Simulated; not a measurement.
# The cost of calculations on Ag2Cl2

Ag2Cl2 has 4 atoms, and is taken here as neutral and with spin multiplicity 1. A run at the PBE0-D4/def2-TZVPD level (172 basis functions) took 3.1 s, on 4 threads of an Arm Neoverse V1, building on an earlier run. Every run below took under ten seconds.

Neighbour distances: Ag–Ag 2.86 Å, Ag–Cl 2.36 to 2.66 Å. Single points, run with an electronic-structure code. Settings: def2-TZVPD (172 functions); no search from other starts; core potential; started from an earlier run. Each run used 4 threads of an Arm Neoverse V1.

| Method | Energy (hartree) | HOMO–LUMO gap (eV) | Wall time |
| --- | --- | --- | --- |
| PBE-D4 | −1214.16645 | 0.93 | 1.9 s |
| r²SCAN-D4 | −1214.55203 | 1.25 | 5.5 s |
| PBE0-D4 | −1214.19874 | 2.74 | 3.1 s |

No ratio to PBE-D4 is drawn for r²SCAN-D4 or PBE0-D4, because of a start from an earlier run.

The PBE0-D4 run was launched with `dft run in.yaml --threads 4 --pin off --events-out ev --progress --plain --max-ram 3916MiB`.

Each time is the wall time of a single run on a host shared with other jobs, which makes it rough. The program was a development build of December 2026, and later builds may differ in speed. Results belong to these settings; their convergence is not shown here.
